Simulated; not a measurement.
**SrSc: density, localisation and related maps**

Input

```
crystal:
  lattice:
    - [4.0232888958, 0.0, 0.0]
    - [0.0, 4.0232888958, 0.0]
    - [0.0, 0.0, 4.0232888958]
  atoms:
    - { symbol: Sr, position: [0.0, 0.0, 0.0] }
    - { symbol: Sc, position: [0.5, 0.5, 0.5] }
basis:
  ecutwfc: 420
kpoints:
  mp_grid: { grid: [4, 4, 4] }
hamiltonian:
  xc: pbe
scf:
  occupations: { method: gaussian, width: 0.1 }
output:
  forces: true
  stress: true
  eigenvalues: true
```

Below, planes, directions and counts refer to the conventional cell (a = 4.02 Å, b = 4.02 Å, c = 4.02 Å, α = 90.00°, β = 90.00°, γ = 90.00°).

Space group Pm-3m; computed pressure about 3 GPa in this cell; computed without spin polarisation.

All numbers below come from an electronic-structure code, DFT PBE, scalar-relativistic, plane waves, PAW.

The density is the valence pseudo-density of a PAW calculation; it isn't the true density close to the nuclei.

[The picture that belongs here is missing.]

Figure 1. (a) valence charge density (pseudo); (b) electron localisation function on the (11̄0) plane of the conventional cell.

Question: Interpret the plot.

Answer: The section cuts through Sr and Sc sites. Sr–Sc (3.48 Å): the density is about 0.07 e/Å³ at the midpoint; the ELF is about 0.10 at the midpoint (no localised pair shows between them). Between the atoms the lowest density in this plane is 0.07 e/Å³. The features right at Sr and Sc lie inside the PAW spheres, where the map follows smoothed semicore, d or f orbitals and isn't to be read closely.

[The picture that belongs here is missing.]

Figure 2. Isosurface of the ELF at 0.7 (yellow), seen slightly off an axis. Only the valence region is drawn (cores and ρ < 0.01 e/Å³ removed). Sticks mark near contacts.

Question: Where are the electrons localised?

Answer: The ELF exceeds this value in three pockets at interstitial sites, on no atom or bond, counted in one cell of 2 atoms. Regions shared between cells count once.

Question: Metal or insulator at this level of theory?

Answer: It is metallic.

The PBE single point behind this (2 atoms in its input) took 0.61 s of wall time on one thread (processor not recorded). The program was a development build.
